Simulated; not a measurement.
# YbHgPb at 3 levels of theory: results, times and hardware

The system is a crystal of composition YbHgPb. A relaxation of cell and atoms at the r²SCAN level (6 atoms, 9×9×4 k mesh) took 26 s, on 8 threads of an Intel Xeon 6975P-C (Granite Rapids). Every run below took under a minute.

Starting cell: 6 atoms, space group P6_3/mmc, edges of 5.142, 5.142 and 7.407 Å, angles of 90°, 90° and 120°, 28.26 Å³ per atom. Relaxations of cell and atoms, run with an electronic-structure code. Settings: a 9×9×4 k mesh; no spin polarisation.

| Method | Basis | Relaxed volume (Å³/atom) | Gap (eV) | Wall time | Hardware | Notes |
| --- | --- | --- | --- | --- | --- | --- |
| PBE | PAW, 420 eV | 27.85 | none | 28 s | 8 threads, Arm Neoverse V2 |  |
| PBEsol | PAW, 420 eV | 25.80 | none | 23 s | 8 threads, Arm Neoverse V2 |  |
| r²SCAN | PAW, 500 eV | 26.94 | none | 26 s | 8 threads, Intel Xeon 6975P-C (Granite Rapids) | also fields on a grid |

No ratio to PBE is drawn for r²SCAN, since the runs differ in hardware and settings.

The r²SCAN run was launched with `dft run input.yaml --threads 8 --pin off --max-ram 14336MiB --backend cpu --events-out ev --progress --plain --runs-dir out`.

Each time is the wall time of a single run on a host shared with other jobs, which makes it rough. The times of the program are those of a development build of December 2026. The results hold for the settings shown, and need not be converged.
